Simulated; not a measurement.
# What PBE and PBE0 cost for In12P12H30

In12P12H30 has 54 atoms, and is taken here as neutral and with spin multiplicity 3, which need not be its ground state. A run at the PBE0-D4/def2-SVP level (678 basis functions) took 32 s, on one NVIDIA H100 GPU and 4 threads of an AMD EPYC 7R13 (Zen 3).

Neighbour distances: In–P 2.53 to 2.68 Å, In–H 1.74 to 1.75 Å, P–H 1.43 Å. Single points, computed with an electronic-structure code. Settings: def2-SVP (678 functions); unrestricted; no search from other starts; density fitting; core potential. Each one ran with one NVIDIA H100 GPU and 4 threads of an AMD EPYC 7R13 (Zen 3).

| Method | Energy (hartree) | Wall time | Notes |
| --- | --- | --- | --- |
| PBE-D4 | −6393.10073 | 48 s | started from an earlier run |
| PBE0-D4 | −6393.49135 | 32 s |  |

No ratio is drawn from the two times, since the runs differ in settings.

The PBE0-D4 run was launched with `dft run in.yaml --threads 4 --pin off --events-out ev --progress --plain --max-ram 66560MiB --backend cuda --devices 0, --max-vram 37GiB`.

Times are wall-clock times, each measured once on a shared host, where other jobs can slow it. Other jobs may have used the GPU too. The times of the program are those of a development build of December 2026. The results hold for the settings shown, and need not be converged.
